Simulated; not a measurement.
What LDA and CCSD(T) cost for Tl4H5

Tl4H5 has 9 atoms, and is taken here with a charge of −1 and with spin multiplicity 1. A run at the CCSD(T)/def2-SVPD level (168 basis functions) needed 2.7 min, on 4 threads of an Intel Xeon at 2.5 GHz, building on an earlier run. Every run below took under five minutes.

Neighbour distances: Tl–Tl 3.62 Å, Tl–H 2.12 Å. No bond of normal length joins its 6 pieces, which come within 2.25 Å. Single points, computed with an electronic-structure code. Settings: no search from other starts; core potential; started from an earlier run. Each one ran with 4 threads of an Intel Xeon at 2.5 GHz.

Method      Basis                       Energy (hartree)  Correlation energy (hartree)  HOMO–LUMO gap (eV)  Wall time  Notes
LDA         def2-TZVPD (269 functions)  −692.14071        –                             2.22                5.0 s
BLYP-D4     def2-TZVPD (269 functions)  −693.09315        –                             2.27                9.1 s
r²SCAN-D4   def2-TZVPD (269 functions)  −693.45054        –                             2.65                15 s
PBE0-D4     def2-TZVPD (269 functions)  −693.12973        –                             3.56                17 s
r²SCANh-D4  def2-TZVPD (269 functions)  −693.35075        –                             3.12                19 s
MP2         def2-TZVPD (269 functions)  −690.51947        −1.57934                      –                   29 s       16 frozen orbitals
CCSD(T)     def2-SVPD (168 functions)   −689.43246        −0.50817                      –                   2.7 min    16 frozen orbitals

No ratio to LDA/def2-TZVPD is drawn for the higher levels, because of different settings or a start from an earlier run.

The CCSD(T)/def2-SVPD run was launched with:
    dft run in.yaml --threads 4 --pin off --events-out ev --progress --plain --max-ram 4787MiB

Each time is the wall time of a single run on a host shared with other jobs, which makes it rough. The program was a development build of December 2026, and later builds may differ in speed. The results hold for the settings shown, and need not be converged.
